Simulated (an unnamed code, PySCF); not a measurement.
# BSiH3 at 12 levels of theory: results, times and hardware

BSiH3 has 5 atoms, and is taken here with a charge of +1 and with spin multiplicity 4, which need not be its ground state. A run at the CCSDT(Q)/cc-pVDZ level (47 basis functions) took 15 s in the unnamed code, on 1 thread of an Arm Neoverse V2.

Neighbour distances: B–Si 1.94 Å, Si–H 1.50 Å, B–H 1.19 to 1.20 Å. Single points, computed with the unnamed code. Settings: cc-pVDZ (47 functions); unrestricted. Each one ran with 1 thread of an Arm Neoverse V2.

| Method | Energy (hartree) | Correlation energy (hartree) | Wall time | Notes |
| --- | --- | --- | --- | --- |
| PBE | −315.42153 | – | 1.5 s |  |
| r²SCAN | −315.57326 | – | 3.9 s | also forces |
| HF | −314.88755 | – | 0.30 s |  |
| B3LYP | −315.63895 | – | 1.5 s |  |
| ωB97M-V | −315.55876 | – | 7.0 s | also forces |
| ωB97X-V | −315.54776 | – | 6.5 s |  |
| PBE-QIDH | −315.34320 | – | 1.7 s | 6 frozen orbitals |
| RPA@PBE | −315.16988 | −0.30817 | 2.5 s | 6 frozen orbitals |
| CCSD(T) | −315.06633 | −0.17877 | 3.5 s | no frozen orbitals |
| CCSDT(Q) | −315.06014 | −0.17259 | 15 s | 6 frozen orbitals |

No ratio to PBE is drawn for the higher levels, because of different settings or searches for a lower state.

Another geometry was used too. Neighbour distances: B–Si 1.94 Å, Si–H 1.50 Å, B–H 1.21 Å. Single points, run with PySCF 2.14.0 (with in-house routines). Settings: ma-def2-TZVP (94 functions); unrestricted. Each one ran with 1 thread of an Arm Neoverse V1.

| Method | Energy (hartree) | Correlation energy (hartree) | Notes |
| --- | --- | --- | --- |
| HF | −314.90396 | – | density fitting |
| CAM-B3LYP-D3(BJ) | −315.61065 | – | density fitting |
| MP2 | −315.05214 | −0.14816 | 6 frozen orbitals |
| CCSD(T) | −315.09753 | −0.19355 | 6 frozen orbitals |

No ratio to HF is drawn for CAM-B3LYP-D3(BJ), MP2 or CCSD(T), because of different settings or a very short run. MP2 gives 77 % of the correlation energy of CCSD(T). The T1 diagnostic reaches 0.050, so coupled cluster is less dependable here than usual.

The CCSDT(Q)/cc-pVDZ run was launched with `dft run in.yaml --threads 1 --pin off --events-out ev --progress --plain --max-ram 2393MiB`.

Each time is the wall time of a single run on a host shared with other jobs, which makes it rough. The unnamed code was a development build of December 2026, and later builds may differ in speed. Unless noted, its times include a search for a lower state from other starts. Results belong to these settings; their convergence is not shown here.
